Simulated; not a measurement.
# Timings for C5H5FN2: HF and r²SCAN

C5H5FN2 (SMILES C=Cn1cncc1F) has 13 atoms, and is taken here as neutral and with spin multiplicity 1. A run at the r²SCAN-D4/def2-SVP level (137 basis functions) took 2.9 s, on 2 threads of an Arm Neoverse V2. Every run below took under ten seconds.

Neighbour distances: C–F 1.33 Å, C–N 1.30 to 1.39 Å, C–C 1.32 to 1.36 Å, C–H 1.07 to 1.08 Å. Single points, computed with an electronic-structure code. Each run used 2 threads of an Arm Neoverse V2.

| Method | Basis | Energy (hartree) | HOMO–LUMO gap (eV) | Wall time | Notes |
| --- | --- | --- | --- | --- | --- |
| r²SCAN-D4 | def2-SVP (137 functions) | −402.32757 | 4.38 | 2.9 s | no search from other starts |
| HF | STO-3G (45 functions) | −395.38143 | – | 0.26 s |  |

No cost ratio is given, since the runs differ in settings.

The r²SCAN-D4/def2-SVP run was launched with `dft run input.yaml --threads 2 --pin off --max-ram 5220MiB --events-out events.jsonl --progress --plain --runs-dir runs`.

Each time is the wall time of a single run on a shared host, where other jobs can slow it. The program was a development build of December 2026, and later builds may differ in speed. Unless noted, its times include a search for a lower state from other starts. The results hold for the settings shown, and need not be converged.
